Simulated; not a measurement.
# B4C3: results and run times by method

The system is a crystal of composition B4C3. A run at the r²SCAN level (14 atoms, 6×6×10 k mesh) needed 52 s, on 1 thread of an Intel Xeon at 2.5 GHz (Skylake/Cascade Lake). Every run below took under a minute.

Cell: 14 atoms, space group P6_3/m, edges of 6.827, 6.827 and 2.733 Å, angles of 90°, 90° and 120°, 7.88 Å³ per atom. Single points, computed with an electronic-structure code. Settings: a 6×6×10 k mesh; no spin polarisation. Each one ran with 1 thread of an Intel Xeon at 2.5 GHz (Skylake/Cascade Lake).
- PBE (plane waves to 420 eV with PAW; started from an earlier run; also analysis of states): 29 s; gap 0.69 eV
- r²SCAN (plane waves to 500 eV with PAW; also forces and stress): 52 s; gap 1.03 eV, pressure −2.0 GPa, largest force 0.090 eV/Å

No cost ratio is given, since the runs differ in settings.

The r²SCAN run was launched with `dft run input.yaml --threads 1 --pin off --max-ram 2560MiB --backend cpu --events-out ev --progress --plain --runs-dir out`.

Times are wall-clock times, each measured once on a host shared with other jobs, which makes it rough. The times of the program are those of a development build of December 2026. Gaps are read on the k mesh, which can miss the band edges. Results belong to these settings; their convergence is not shown here.
